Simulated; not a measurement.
# Timings for Li10: PBE, PBE0 and more

Li10 has 10 atoms, and is taken here as neutral and with spin multiplicity 3, which need not be its ground state. A run at the PBE0/def2-TZVP level (140 basis functions) took 9.0 s, on 4 threads of an Intel Xeon Platinum 8488C (Sapphire Rapids).

Neighbour distances: Li–Li 2.72 to 3.16 Å. Single points, run with an electronic-structure code. Settings: def2-TZVP (140 functions); unrestricted; no search from other starts. Each one ran with 4 threads of an Intel Xeon Platinum 8488C (Sapphire Rapids).

| Method | Energy (hartree) | Wall time | Notes |
| --- | --- | --- | --- |
| PBE | −74.96856 | 4.6 s | started from an earlier run |
| r²SCAN | −75.13642 | 9.0 s | started from an earlier run |
| PBE0 | −75.00838 | 9.0 s |  |

No ratio to PBE is drawn for r²SCAN or PBE0, because of different settings or a start from an earlier run. ⟨S²⟩ of the unrestricted determinant reaches 2.16, against 2.00 for a pure spin state.

The PBE0 run was launched with `dft run in.yaml --threads 4 --pin off --events-out ev --progress --plain --max-ram 3916MiB`.

Each time is the wall time of a single run on a host shared with other jobs, which makes it rough. The times of the program are those of a development build of December 2026. Results belong to these settings; their convergence is not shown here.
